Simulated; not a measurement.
# What PBE and RPA@PBE cost for MnO2

MnO2 has 3 atoms, and is taken here with a charge of −1 and with spin multiplicity 5, which need not be its ground state. A run at the RPA@PBE/def2-TZVPD level (128 basis functions) took 3.6 s, on 4 threads of an Arm Neoverse N1, building on an earlier run. Every run below took under a minute.

Neighbour distances: Mn–O 1.66 Å. Single points, run with an electronic-structure code. Settings: def2-TZVPD (128 functions); unrestricted; no search from other starts; started from an earlier run. Each run used 4 threads of an Arm Neoverse N1.

| Method | Energy (hartree) | Correlation energy (hartree) | Wall time | Notes |
| --- | --- | --- | --- | --- |
| PBE-D4 | −1301.21777 | – | 2.2 s |  |
| r²SCAN-D4 | −1301.49440 | – | 5.5 s |  |
| HF | −1299.55710 | – | 3.0 s |  |
| B3LYP-D4 | −1301.59521 | – | 3.2 s |  |
| HSE06-D4 | −1301.16460 | – | 3.2 s |  |
| ωB97M-V | −1301.43276 | – | 25 s |  |
| MP2 | −1300.38374 | −0.82663 | 2.5 s | 7 frozen orbitals |
| RPA@PBE | −1300.86576 | −1.49729 | 3.6 s | 7 frozen orbitals |

No ratio to PBE-D4 is drawn for the higher levels, because of a start from an earlier run. The highest filled level lies above zero in at least one run, where the extra charge is then held only by the finite basis. ⟨S²⟩ of the unrestricted determinant reaches 7.51, against 6.00 for a pure spin state.

The RPA@PBE run was launched with `dft run in.yaml --threads 4 --pin off --events-out ev --progress --plain --max-ram 3916MiB`.

Times are wall-clock times, each measured once on a shared host, where other jobs can slow it. The times of the program are those of a development build of December 2026. The results hold for the settings shown, and need not be converged.
